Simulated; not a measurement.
# The cost of calculations on C5H8B2

C5H8B2 (SMILES BC1=C(C)C=CB1) has 15 atoms, and is taken here as neutral and with spin multiplicity 1. A run at the CCSD(T)/def2-SVP level (138 basis functions) took 16 s, on 2 threads of an Intel Xeon 6975P-C (Granite Rapids). Every run below took under a minute.

Neighbour distances: C–C 1.35 to 1.51 Å, B–C 1.53 to 1.60 Å, C–H 1.09 to 1.11 Å, B–H 1.21 Å. Single points, computed with an electronic-structure code. Each run used 2 threads of an Intel Xeon 6975P-C (Granite Rapids).
- MP2 (def2-TZVPP, 329 functions; 7 frozen orbitals): 9.3 s; energy −244.37993 hartree, correlation energy −0.98613 hartree
- CCSD(T) (def2-SVP, 138 functions; 7 frozen orbitals): 16 s; energy −244.04798 hartree, correlation energy −0.91620 hartree

No ratio is drawn from the two times, since the runs differ in settings.

Another geometry was used too. Neighbour distances: C–C 1.34 to 1.49 Å, B–C 1.53 to 1.58 Å, C–H 1.08 to 1.09 Å, B–H 1.17 Å. Single point, computed with an electronic-structure code. Settings: def2-SVP (138 functions); no search from other starts. r²SCAN-D4 took 1.6 s on 2 threads of an Intel Xeon 6975P-C (Granite Rapids). Result: energy −244.62987 hartree, HOMO–LUMO gap 2.02 eV.

The CCSD(T)/def2-SVP run was launched with `dft run input.yaml --threads 2 --pin off --max-ram 5220MiB --events-out events.jsonl --progress --plain --runs-dir runs`.

Times are wall-clock times, each measured once on a host shared with other jobs, which makes it rough. The times of the program are those of a development build of December 2026. Unless noted, its times include a search for a lower state from other starts. The results hold for the settings shown, and need not be converged.
